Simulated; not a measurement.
# What PBE and r²SCAN cost for Ta2CrOs

The system is a crystal of composition Ta2CrOs. A relaxation of cell and atoms at the r²SCAN level (4 atoms, 12×12×12 k mesh) finished in 46 s, on 1 thread of an Intel Xeon 6975P-C (Granite Rapids). Every run below took under a minute.

Starting cell: 4 atoms, space group Fm-3m, edges of 4.450 Å, angles of 60°, 15.58 Å³ per atom. Relaxations of cell and atoms, computed with an electronic-structure code. Settings: a 12×12×12 k mesh; no spin polarisation.

| Method | Basis | Relaxed volume (Å³/atom) | Gap (eV) | Wall time | Hardware |
| --- | --- | --- | --- | --- | --- |
| PBE | PAW, 420 eV | 15.55 | none | 39 s | 1 thread, Arm Neoverse V2 |
| r²SCAN | PAW, 500 eV | 15.33 | none | 46 s | 1 thread, Intel Xeon 6975P-C (Granite Rapids) |

No cost ratio is given, since the runs differ in hardware and settings.

The r²SCAN run was launched with `dft run input.yaml --threads 1 --pin off --max-ram 2560MiB --backend cpu --events-out ev --progress --plain --runs-dir out`.

Each time is the wall time of a single run on a shared host, where other jobs can slow it. The times of the program are those of a development build of December 2026. The results hold for the settings shown, and need not be converged.
